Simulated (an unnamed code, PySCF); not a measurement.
# What r²SCAN and CCSD(T) cost for C3H10F2Si2

C3H10F2Si2 (SMILES CC(F)[SiH2]C[SiH2]F) has 17 atoms, and is taken here as neutral and with spin multiplicity 1. A run at the CCSD(T)/def2-SVP level (156 basis functions) took 35 s in the unnamed code, on 4 threads of an Arm Neoverse V2.

Neighbour distances include: Si–F 1.65 Å, Si–C 1.87 to 1.92 Å, C–F 1.42 Å, C–C 1.52 Å. Single points, computed with the unnamed code. Each run used 4 threads of an Arm Neoverse V2.

| Method | Basis | Energy (hartree) | Correlation energy (hartree) | Wall time | Notes |
| --- | --- | --- | --- | --- | --- |
| MP2 | def2-TZVPP (379 functions) | −897.66769 | −1.26987 | 9.6 s | 15 frozen orbitals |
| CCSD(T) | def2-SVP (156 functions) | −896.90202 | −1.09699 | 35 s | 15 frozen orbitals |

No cost ratio is given, since the runs differ in settings.

Another geometry was used too. Neighbour distances include: Si–F 1.62 Å, Si–C 1.90 to 1.92 Å, C–F 1.40 Å, C–C 1.52 Å. NMR calculation with field gradients and fields on a grid, run with PySCF 2.14.0 (with in-house routines). Settings: pcSseg-1 (183 functions); density fitting; PBE0. Result: mean C shielding 153.0 ppm, mean H shielding 28.78 ppm, HOMO–LUMO gap 8.76 eV.

Another geometry was used too. Neighbour distances include: Si–F 1.61 Å, Si–C 1.89 to 1.92 Å, C–F 1.40 Å, C–C 1.52 Å. Single point, run with the unnamed code. Settings: def2-SVP (156 functions); no search from other starts. r²SCAN-D4 took 2.1 s on 4 threads of an Arm Neoverse V2. Result: energy −898.43008 hartree.

The CCSD(T)/def2-SVP run was launched with `dft run input.yaml --threads 4 --pin off --max-ram 7830MiB --events-out events.jsonl --progress --plain --runs-dir runs`.

Times are wall-clock times, each measured once on a host shared with other jobs, which makes it rough. The unnamed code was a development build of December 2026, and later builds may differ in speed. Unless noted, its times include a search for a lower state from other starts. Results belong to these settings; their convergence is not shown here.
